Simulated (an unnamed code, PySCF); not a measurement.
# Timings for C2H12Si3: r²SCAN, MP2 and more

C2H12Si3 (SMILES C[Si](C)([SiH3])[SiH3]) has 17 atoms, and is taken here as neutral and with spin multiplicity 1. A run at the MP2/def2-TZVPP level (356 basis functions) finished in 38 s in the unnamed code, on 2 threads of an AMD EPYC (Zen 3).

Neighbour distances: Si–Si 2.35 Å, Si–C 1.89 Å, Si–H 1.50 Å, C–H 1.10 Å. Single points, run with the unnamed code. Each run used 2 threads of an AMD EPYC (Zen 3).

| Method | Basis | Energy (hartree) | Correlation energy (hartree) | Wall time | Notes |
| --- | --- | --- | --- | --- | --- |
| MP2 | def2-TZVPP (356 functions) | −950.33673 | −0.74416 | 38 s | 17 frozen orbitals |
| CCSD(T) | def2-SVP (142 functions) | −949.91092 | −0.71276 | 54 s | 17 frozen orbitals |

No cost ratio is given, since the runs differ in settings.

Neighbour distances: Si–Si 2.35 Å, Si–C 1.89 Å, Si–H 1.50 Å, C–H 1.10 Å. NMR calculation, run with PySCF 2.14.0 (with in-house routines). Settings: pcSseg-1 (166 functions); density fitting; ωB97X-D. Result: mean C shielding 188.0 ppm, mean H shielding 29.49 ppm, HOMO–LUMO gap 10.92 eV.

Another geometry was used too. Neighbour distances: Si–Si 2.33 Å, Si–C 1.92 Å, Si–H 1.47 Å, C–H 1.09 Å. Single point, run with the unnamed code. Settings: def2-SVP (142 functions); no search from other starts. r²SCAN-D4 took 6.0 s on 2 threads of an AMD EPYC (Zen 3). Result: energy −951.45058 hartree, HOMO–LUMO gap 6.16 eV.

The MP2/def2-TZVPP run was launched with `dft run input.yaml --threads 2 --pin off --max-ram 5220MiB --events-out events.jsonl --progress --plain --runs-dir runs`.

Times are wall-clock times, each measured once on a shared host, where other jobs can slow it. The unnamed code was a development build of December 2026, and later builds may differ in speed. Unless noted, its times include a search for a lower state from other starts. Results belong to these settings; their convergence is not shown here.
